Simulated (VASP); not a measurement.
# WBO3: results and run times by method

The system is a crystal of composition WBO3. A run at the r²SCAN level (10 atoms, 7×7×7 k mesh) needed 11 min in VASP, with 1 MPI rank on an Intel Xeon.

Starting cell: 10 atoms, space group R-3c, edges of 4.688, 4.688 and 5.604 Å, angles of 65.3°, 90° and 60°, 9.34 Å³ per atom. Relaxation of the atoms, run with VASP 6.6.1. Settings: plane waves to 520 eV with PAW (B, O, W_sv); a 5×5×5 k mesh; no spin polarisation. PBE took 2.5 min with 1 MPI rank on an Intel Xeon. Result: no gap.

Another cell: 10 atoms, space group R-3c, edges of 4.695, 4.695 and 5.573 Å, angles of 114.9°, 114.9° and 60°, 9.30 Å³ per atom. Single point with forces, stress and fields on a grid, computed with VASP 6.6.1. Settings: plane waves to 660 eV with PAW (B, O, W_sv); a 7×7×7 k mesh; no spin polarisation. r²SCAN took 11 min with 1 MPI rank on an Intel Xeon. Result: no gap, pressure 8.8 GPa, largest force 1.471 eV/Å.

The forces show that the atoms are well away from equilibrium. The time of r²SCAN includes a first step with PBE, which took 3.1 min.

Each step of the r²SCAN run was launched with `mpirun -np 1 vasp_std > vasp.out`.

Times are wall-clock times, each measured once on a shared host, where other jobs can slow it. Results belong to these settings; their convergence is not shown here.
